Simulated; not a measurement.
# Timings for IrGe8: PBE and r²SCAN

IrGe8 has 9 atoms, and is taken here with a charge of −1 and with spin multiplicity 5, which need not be its ground state. A run at the r²SCAN-D4/def2-SVP level (288 basis functions) finished in 58 s, on 6 threads of an Intel Xeon at 2.5 GHz, building on an earlier run.

Neighbour distances: Ir–Ge 2.37 to 3.08 Å, Ge–Ge 2.60 to 2.98 Å. Single points, computed with an electronic-structure code. Settings: def2-SVP (288 functions); unrestricted; no search from other starts; core potential; started from an earlier run. Each run used 6 threads of an Intel Xeon at 2.5 GHz.

| Method | Energy (hartree) | Wall time |
| --- | --- | --- |
| PBE-D4 | −16716.24199 | 16 s |
| r²SCAN-D4 | −16718.64920 | 58 s |

No ratio is drawn from the two times, because of a start from an earlier run.

The r²SCAN-D4 run was launched with `dft run in.yaml --threads 6 --pin off --events-out ev --progress --plain --max-ram 7833MiB`.

Each time is the wall time of a single run on a shared host, where other jobs can slow it. The times of the program are those of a development build of December 2026. The results hold for the settings shown, and need not be converged.
